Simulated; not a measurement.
# Timings for Hf32CHO63: PBE, HSE06 and more

The system is a supercell of composition Hf32CHO63 with a charge of −1 per cell. A run at the HSE06 level (97 atoms, 1×1×1 k mesh) finished in 32 s, on one NVIDIA H100 GPU and 4 threads of an AMD EPYC 7R13 (Zen 3), building on an earlier run. Every run below took under a minute.

Cell: 97 atoms, edges of 10.589, 11.438 and 10.203 Å, angles of 90°, 90° and 62.4°, 11.29 Å³ per atom. Single points with forces, computed with an electronic-structure code. Settings: no spin polarisation. Hardware for each run: one NVIDIA H100 GPU and 4 threads of an AMD EPYC 7R13 (Zen 3).

| Method | Basis | k mesh | Gap (eV) | Largest force (eV/Å) | Wall time | Notes |
| --- | --- | --- | --- | --- | --- | --- |
| PBE | PAW (an earlier set), 420 eV | 2×2×2 shifted | 3.02 | 0.053 | 13 s | started from an earlier run; also populations and analysis of states |
| r²SCAN | PAW (an earlier set), 500 eV | 1×1×1 | 3.45 | 0.267 | 3.9 s |  |
| HSE06 | PAW (an earlier set), 420 eV | 1×1×1 | 4.34 | 0.239 | 32 s | started from an earlier run; also populations and analysis of states |

No ratio to PBE is drawn for r²SCAN or HSE06, since the runs differ in settings.

Times are wall-clock times, each measured once on a shared host, where other jobs can slow it. Other jobs may have used the GPU too. The program was a development build of December 2026, and later builds may differ in speed. Gaps lie between the cell's highest filled and lowest empty level on the k mesh. The results hold for the settings shown, and need not be converged.
